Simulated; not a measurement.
# The cost of calculations on Zr7CoO15

The system is a supercell of composition Zr7CoO15 with a charge of +1 per cell. A run at the HSE06 level (23 atoms, 1×1×1 shifted k mesh) took 15 s, on 8 threads of an Arm Neoverse V2, building on an earlier run. Every run below took under a minute.

Cell: 23 atoms, edges of 7.358 Å, angles of 121°, 121° and 88.2°, 12.05 Å³ per atom. Single points with forces, run with an electronic-structure code. Settings: a 1×1×1 shifted k mesh; no spin polarisation. Hardware for each run: 8 threads of an Arm Neoverse V2.

| Method | Basis | Gap (eV) | Largest force (eV/Å) | Wall time | Notes |
| --- | --- | --- | --- | --- | --- |
| PBE | PAW (an earlier set), 550 eV | 1.64 | 0.011 | 2.2 s |  |
| r²SCAN | PAW (an earlier set), 500 eV | 2.50 | 0.156 | 3.2 s |  |
| HSE06 | PAW (an earlier set), 420 eV | 4.93 | 0.471 | 15 s | started from an earlier run; also populations and analysis of states |

No ratio to PBE is drawn for r²SCAN or HSE06, since the runs differ in settings.

The HSE06 run was launched with `dft run input.yaml --threads 8 --pin off --max-ram 18841MiB --backend cpu --events-out ev --progress --plain --runs-dir out`.

Times are wall-clock times, each measured once on a host shared with other jobs, which makes it rough. The times of the program are those of a development build of December 2026. Gaps lie between the cell's highest filled and lowest empty level on the k mesh. The 1×1×1 mesh is coarse, and a denser one would cost more. Results belong to these settings; their convergence is not shown here.
